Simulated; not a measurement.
# The cost of calculations on C2H6CdClN

C2H6CdClN has 11 atoms, and is taken here as neutral and with spin multiplicity 3, which need not be its ground state. A run at the r²SCAN-D4/def2-SVP level (121 basis functions) needed 6.6 s, on 2 threads of an Arm Neoverse V2. Every run below took under ten seconds.

Neighbour distances: Cd–Cl 2.56 Å, C–N 1.41 to 1.42 Å, C–H 1.09 to 1.11 Å. No bond of normal length joins C2H6N and CdCl, which come within 2.36 Å. Single points, computed with an electronic-structure code. Settings: unrestricted. Each one ran with 2 threads of an Arm Neoverse V2.

| Method | Basis | Energy (hartree) | Wall time | Notes |
| --- | --- | --- | --- | --- |
| r²SCAN-D4 | def2-SVP (121 functions) | −762.17308 | 6.6 s | no search from other starts; core potential |
| HF | STO-3G (57 functions) | −5998.22869 | 0.89 s |  |

No cost ratio is given, since the runs differ in settings.

The r²SCAN-D4/def2-SVP run was launched with `dft run input.yaml --threads 2 --pin off --max-ram 5220MiB --events-out events.jsonl --progress --plain --runs-dir runs`.

Times are wall-clock times, each measured once on a host shared with other jobs, which makes it rough. The times of the program are those of a development build of December 2026. Unless noted, its times include a search for a lower state from other starts. The results hold for the settings shown, and need not be converged.
